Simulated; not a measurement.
# What PBE and r²SCAN cost for Pb2SnS3

The system is a crystal of composition Pb2SnS3. A run at the r²SCAN level (6 atoms, 12×12×12 k mesh) needed 19 s, on 4 threads of an Intel Xeon Platinum 8375C (Ice Lake), building on an earlier run.

Cell: 6 atoms, space group I4/mmm, edges of 9.423 Å, angles of 154.2°, 154.2° and 36.9°, 26.46 Å³ per atom. Single points, run with an electronic-structure code. Settings: no spin polarisation. Hardware for each run: 4 threads of an Intel Xeon Platinum 8375C (Ice Lake).
- PBE (plane waves to 420 eV with PAW; 6×6×6 mesh; also forces and stress): 2.6 s; gap 0.07 eV, pressure 0.0 GPa, largest force 0.010 eV/Å
- r²SCAN (plane waves to 500 eV with PAW; 12×12×12 mesh; started from an earlier run; also analysis of states): 19 s; gap 0.23 eV

No ratio is drawn from the two times, since the runs differ in settings.

The r²SCAN run was launched with `dft run input.yaml --threads 4 --pin off --max-ram 8192MiB --backend cpu --events-out ev --progress --plain --runs-dir out`.

Times are wall-clock times, each measured once on a host shared with other jobs, which makes it rough. The times of the program are those of a development build of December 2026. Gaps are read on the k mesh, which can miss the band edges. Results belong to these settings; their convergence is not shown here.
